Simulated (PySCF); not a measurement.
# How long does B3LYP take for C5H7Gd?

C5H7Gd has 13 atoms, and is taken here with a charge of −1 and with spin multiplicity 1. A run at the B3LYP level (136 basis functions) finished in 17 s in PySCF, on 4 threads of an Intel Xeon at 2.5 GHz (Skylake/Cascade Lake), building on an earlier run. Every run below took under a minute.

Neighbour distances: Gd–C 2.93 Å, C–C 1.41 to 1.42 Å, Gd–H 2.30 Å, C–H 1.09 Å. Single points with forces, computed with PySCF 2.14.0. Settings: Gd lcecp-0-SVP with ECP54, C def2-SVP, H def2-SVP (136 functions); density fitting; 8 f electrons in the core, outside the multiplicity; started from an earlier run. Each run used 4 threads of an Intel Xeon at 2.5 GHz (Skylake/Cascade Lake).

| Method | Energy (hartree) | HOMO–LUMO gap (eV) | Wall time |
| --- | --- | --- | --- |
| M06-L | −224.48605 | 3.53 | 30 s |
| B3LYP | −224.52129 | 3.95 | 17 s |

No cost ratio is given, because of a start from an earlier run.

The B3LYP run was launched with `OMP_NUM_THREADS=4 python run.py`.

Times are wall-clock times, each measured once on a shared host, where other jobs can slow it. Results belong to these settings; their convergence is not shown here.
